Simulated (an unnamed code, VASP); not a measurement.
# Cs2KMnF6: results and run times by method

The system is a crystal of composition Cs2KMnF6. A run at the r²SCAN level (10 atoms, 3×3×3 k mesh) needed 8.3 min in VASP, with 1 MPI rank on an AMD EPYC (Zen 5).

Starting cell: 10 atoms, space group Fm-3m, edges of 6.485 Å, angles of 60°, 19.29 Å³ per atom. Relaxation of cell and atoms, computed with the unnamed code. Further output: populations and fields on a grid. Settings: plane waves to 420 eV with PAW; an 8×8×8 k mesh; spin-polarised; PBE. Result: relaxed volume 19.39 Å³/atom, no gap, net moment 4.00 μB.

Another cell: 10 atoms, space group Fm-3m, edges of 6.411 Å, angles of 60°, 18.64 Å³ per atom. Single point with forces, stress and populations, computed with VASP 6.6.1. Settings: plane waves to 660 eV with PAW (Cs_sv, F, K_sv, Mn_pv); a 3×3×3 k mesh; spin-polarised. r²SCAN took 8.3 min with 1 MPI rank on an AMD EPYC (Zen 5). Result: no gap, pressure −0.1 GPa, largest force 0.295 eV/Å, net moment 4.00 μB.

The time of r²SCAN includes a first step with PBE, which took 2.3 min.

Each step of the r²SCAN run was launched with `mpirun -np 1 vasp_std > vasp.out`.

Each time is the wall time of a single run on a host shared with other jobs, which makes it rough. The unnamed code was a development build of December 2026. The results hold for the settings shown, and need not be converged.
